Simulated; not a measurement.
# How long does CCSD(T) take for InSiOBrF?

InSiOBrF (SMILES F[Si]1[O][In]1[Br]) has 5 atoms, and is taken here as neutral and with spin multiplicity 2. A run at the CCSD(T)/def2-SVP level (104 basis functions) took 53 s, on 2 threads of an Intel Xeon Platinum 8259CL (Cascade Lake).

Neighbour distances include: In–Br 2.53 Å, In–Si 3.06 Å, In–O 2.11 Å, Si–F 1.72 Å. Single points, computed with an electronic-structure code. Settings: unrestricted; core potential. Hardware for each run: 2 threads of an Intel Xeon Platinum 8259CL (Cascade Lake).

| Method | Basis | Energy (hartree) | Correlation energy (hartree) | Dipole (D) | Wall time | Notes |
| --- | --- | --- | --- | --- | --- | --- |
| PBE0 | def2-TZVPD (236 functions) | −3228.49490 | – | 2.41 | 28 s | also forces |
| MP2 | def2-TZVPP (202 functions) | −3226.22522 | −1.11176 | – | 28 s | 20 frozen orbitals |
| CCSD(T) | def2-SVP (104 functions) | −3225.23812 | −0.77857 | – | 53 s | 20 frozen orbitals |

No ratio to PBE0/def2-TZVPD is drawn for MP2/def2-TZVPP or CCSD(T)/def2-SVP, since the runs differ in settings.

The CCSD(T)/def2-SVP run was launched with `dft run input.yaml --threads 2 --pin off --max-ram 4350MiB --events-out events.jsonl --progress --plain --runs-dir runs`.

Times are wall-clock times, each measured once on a host shared with other jobs, which makes it rough. The program was a development build of December 2026, and later builds may differ in speed. Unless noted, its times include a search for a lower state from other starts. The results hold for the settings shown, and need not be converged.
